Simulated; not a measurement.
# AlGeNH at 11 levels of theory: results, times and hardware

AlGeNH has 4 atoms, and is taken here as neutral and with spin multiplicity 4, which need not be its ground state. A run at the CCSDT(Q)/cc-pVDZ level (64 basis functions) finished in 2.6 min, on 1 thread of an Intel Xeon at 2.8 GHz.

Neighbour distances: Ge–N 1.88 Å, Al–N 1.81 Å, Al–H 1.61 Å. Single points, computed with an electronic-structure code. Settings: unrestricted. Each run used 1 thread of an Intel Xeon at 2.8 GHz.

| Method | Basis | Energy (hartree) | Correlation energy (hartree) | Dipole (D) | Wall time | Notes |
| --- | --- | --- | --- | --- | --- | --- |
| PBE | cc-pVDZ (64 functions) | −2374.10369 | – | – | 22 s |  |
| r²SCAN | cc-pVDZ (64 functions) | −2374.55313 | – | 0.96 | 83 s | also forces |
| HF | cc-pVDZ (64 functions) | −2372.20712 | – | – | 12 s |  |
| B3LYP | cc-pVDZ (64 functions) | −2374.68855 | – | – | 18 s |  |
| CAM-B3LYP | cc-pVDZ (64 functions) | −2374.71737 | – | – | 16 s |  |
| r²SCAN0 | cc-pVDZ (64 functions) | −2374.52355 | – | – | 34 s |  |
| B2PLYP | cc-pVDZ (64 functions) | −2374.03283 | – | – | 24 s | 20 frozen orbitals |
| MP2 | 6-31G (53 functions) | −2372.14148 | −0.29588 | – | 0.97 s | 15 frozen orbitals; no search from other starts |
| RPA@PBE | cc-pVDZ (64 functions) | −2372.60494 | −0.44796 | – | 26 s | 20 frozen orbitals |
| CCSD(T) | cc-pVDZ (64 functions) | −2372.47969 | −0.27257 | – | 97 s | 20 frozen orbitals; also forces |
| CCSDT(Q) | cc-pVDZ (64 functions) | −2372.48544 | −0.27831 | – | 2.6 min | 20 frozen orbitals |

No ratio to PBE/cc-pVDZ is drawn for the higher levels, because of different settings or searches for a lower state. CCSDT(Q)/cc-pVDZ lies 5.75 millihartree below CCSD(T)/cc-pVDZ.

The CCSDT(Q)/cc-pVDZ run was launched with `dft run in.yaml --threads 1 --pin off --events-out ev --progress --plain --max-ram 2393MiB`.

Each time is the wall time of a single run on a shared host, where other jobs can slow it. The program was a development build of December 2026, and later builds may differ in speed. Unless noted, its times include a search for a lower state from other starts. The results hold for the settings shown, and need not be converged.
